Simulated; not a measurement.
# How long does r²SCAN take for SO2?

The system is a crystal of composition SO2. A relaxation of cell and atoms at the r²SCAN+rVV10 level (6 atoms, 10×10×2 k mesh) took 12 min, on 2 threads of an Arm Neoverse N1.

Starting cell: 6 atoms, space group C2/m, edges of 4.582, 4.582 and 11.396 Å, angles of 104.1°, 104.1° and 33.6°, 21.33 Å³ per atom. Relaxation of cell and atoms, run with an electronic-structure code. Further output: fields on a grid. Settings: plane waves to 500 eV with PAW; a 10×10×2 k mesh; no spin polarisation. r²SCAN+rVV10 took 12 min on 2 threads of an Arm Neoverse N1. Result: relaxed volume 15.93 Å³/atom, gap 2.63 eV.

Starting cell: 6 atoms, space group P1, edges of 4.616, 4.591 and 11.446 Å, angles of 104.7°, 104.3° and 33.8°, 21.71 Å³ per atom. Relaxation of cell and atoms, run with an electronic-structure code. Settings: plane waves to 420 eV with PAW; an 8×8×2 k mesh; no spin polarisation. PBEsol took 18 min on 2 threads of an Arm Neoverse N1. Result: relaxed volume 26.91 Å³/atom, gap 2.98 eV.

The r²SCAN+rVV10 run was launched with `dft run input.yaml --threads 2 --pin off --max-ram 2211MiB --backend cpu --events-out ev --progress --plain --runs-dir out`.

Times are wall-clock times, each measured once on a shared host, where other jobs can slow it. The times of the program are those of a development build of December 2026. Gaps are read on the k mesh, which can miss the band edges. Results belong to these settings; their convergence is not shown here.
